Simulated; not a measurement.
# The cost of calculations on C3H4FGeNS

C3H4FGeNS (SMILES Fc1ncs[c]1[GeH3]) has 11 atoms, and is taken here as neutral and with spin multiplicity 3, which need not be its ground state. A run at the PBE0/def2-SVPD level (200 basis functions) needed 34 s, on 2 threads of an Intel Xeon at 2.5 GHz (Skylake/Cascade Lake). Every run below took under a minute.

Neighbour distances include: Ge–C 1.94 Å, C–S 1.72 Å, C–F 1.32 Å, C–N 1.30 to 1.35 Å. Single point, run with an electronic-structure code. Settings: def2-SVPD (200 functions); unrestricted. PBE0 took 34 s on 2 threads of an Intel Xeon at 2.5 GHz (Skylake/Cascade Lake). Result: energy −2745.10633 hartree.

Another geometry was used too. Neighbour distances include: Ge–C 1.93 Å, C–S 1.72 to 1.73 Å, C–F 1.33 Å, C–N 1.28 to 1.34 Å. Single point, run with an electronic-structure code. Settings: def2-SVP (140 functions); unrestricted; no search from other starts. r²SCAN-D4 took 18 s on 2 threads of an Intel Xeon at 2.5 GHz (Skylake/Cascade Lake). Result: energy −2745.60801 hartree.

The PBE0/def2-SVPD run was launched with `dft run input.yaml --threads 2 --pin off --max-ram 5220MiB --events-out events.jsonl --progress --plain --runs-dir runs`.

Each time is the wall time of a single run on a host shared with other jobs, which makes it rough. The program was a development build of December 2026, and later builds may differ in speed. Unless noted, its times include a search for a lower state from other starts. Results belong to these settings; their convergence is not shown here.
